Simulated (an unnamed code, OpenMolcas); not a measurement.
# How long does RPA@PBE take for C2HF3?

C2HF3 has 6 atoms, and is taken here with a charge of −1 and with spin multiplicity 2. A run at the RPA@PBE/ANO-RCC-VTZP level (164 basis functions) finished in 48 s in the unnamed code, on 1 thread of an Arm Neoverse V1.

Neighbour distances: C–F 1.31 to 1.33 Å, C–C 1.32 Å, C–H 1.08 Å. Single point, computed with the unnamed code. Settings: ANO-RCC-VTZP (164 functions); unrestricted. RPA@PBE (5 frozen orbitals) took 48 s on 1 thread of an Arm Neoverse V1. Result: energy −376.53663 hartree, correlation energy −1.61112 hartree.

The geometry is the same as above. Single point, run with OpenMolcas 26.06. Settings: ANO-R2 (179 functions); unrestricted; sfX2C; Cholesky decomposition; TPSS0. Result: energy −376.62986 hartree.

The highest filled level lies above zero in at least one run, where the extra charge is then held only by the finite basis.

The RPA@PBE/ANO-RCC-VTZP run was launched with `dft run run.yaml --threads 1 --pin off --max-ram 3480MiB --events-out events.jsonl --progress --plain --runs-dir runs`.

Times are wall-clock times, each measured once on a host shared with other jobs, which makes it rough. The unnamed code was a development build of December 2026, and later builds may differ in speed. Unless noted, its times include a search for a lower state from other starts. Results belong to these settings; their convergence is not shown here.
